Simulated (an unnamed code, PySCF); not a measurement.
# How long does PBE0 take for C4H3F2NO?

C4H3F2NO (SMILES FC(F)c1cnoc1) has 11 atoms, and is taken here as neutral and with spin multiplicity 1. An NMR calculation at the PBE0/6-311G** level (162 basis functions) finished in 15 s in PySCF, on 1 thread of an Arm Neoverse V1.

Neighbour distances include: C–F 1.36 Å, N–O 1.35 Å, C–O 1.33 Å, C–N 1.30 Å. NMR calculations with field gradients, computed with PySCF 2.14.0 (with in-house routines). Settings: density fitting. Each one ran with 1 thread of an Arm Neoverse V1.

| Method | Basis | Mean C shielding (ppm) | Mean H shielding (ppm) | HOMO–LUMO gap (eV) | Wall time | Notes |
| --- | --- | --- | --- | --- | --- | --- |
| B97-D | 6-31++G** (162 functions) | 65.7 | 23.44 | 5.16 | 14 s | continuum solvent, methanol |
| PBE0 | 6-311G** (162 functions) | 52.3 | 23.95 | 7.29 | 15 s |  |

No ratio is drawn from the two times, since the runs differ in settings.

Another geometry was used too. Neighbour distances include: C–F 1.35 to 1.36 Å, N–O 1.35 Å, C–O 1.33 Å, C–N 1.30 Å. Single point, run with the unnamed code. Settings: def2-SVP (127 functions); no search from other starts. r²SCAN-D4 result: energy −483.22389 hartree.

The r²SCAN-D4/def2-SVP run was launched with `dft run input.yaml --threads 2 --pin off --max-ram 4350MiB --events-out events.jsonl --progress --plain --runs-dir runs`.

Each time is the wall time of a single run on a shared host, where other jobs can slow it. Results belong to these settings; their convergence is not shown here.
